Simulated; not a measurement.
CH7BFNOSi: results and run times by method

CH7BFNOSi (SMILES C[SiH2]OB(N)F) has 13 atoms, and is taken here as neutral and with spin multiplicity 1. A run at the CCSD(T)/def2-TZVPP level (295 basis functions) needed 27 s, on one NVIDIA H100 GPU and 2 threads of an AMD EPYC 7R13 (Zen 3).

Neighbour distances include: Si–O 1.65 Å, Si–C 1.86 Å, B–F 1.35 Å, B–O 1.36 Å. Single points, computed with an electronic-structure code. Each one ran with one NVIDIA H100 GPU and 2 threads of an AMD EPYC 7R13 (Zen 3).

Method     Basis                       Energy (hartree)  Correlation energy (hartree)  HOMO–LUMO gap (eV)  Dipole (D)  Wall time  Notes
PBE-D4     def2-TZVPP (295 functions)  −586.34646        –                             6.30                1.97        3.2 s      also forces
r²SCAN-D4  def2-TZVPP (295 functions)  −586.66519        –                             7.16                1.98        3.6 s      also forces
B3LYP-D4   def2-TZVPP (295 functions)  −586.88677        –                             8.04                1.93        2.7 s      also forces
PBE0-D4    def2-TZVPP (295 functions)  −586.39634        –                             8.59                –           2.8 s
ωB97X-V    def2-TZVPP (295 functions)  −586.69912        –                             12.91               –           5.5 s
B2PLYP     def2-TZVPP (295 functions)  −586.51380        –                             –                   –           4.7 s      10 frozen orbitals
MP2        def2-QZVPP (565 functions)  −585.88381        −1.17199                      –                   –           5.5 s      10 frozen orbitals
CCSD(T)    def2-TZVPP (295 functions)  −585.85501        −1.16661                      –                   –           27 s       10 frozen orbitals

No ratio to PBE-D4/def2-TZVPP is drawn for the higher levels, because of different settings or a GPU on a shared host.

The CCSD(T)/def2-TZVPP run was launched with:
    dft run in.yaml --threads 2 --pin off --events-out ev --progress --plain --max-ram 22528MiB --backend cuda --devices 0, --max-vram 18GiB

Times are wall-clock times, each measured once on a shared host, where other jobs can slow it. Other jobs may have used the GPU too. The program was a development build of December 2026, and later builds may differ in speed. Unless noted, its times include a search for a lower state from other starts. The results hold for the settings shown, and need not be converged.
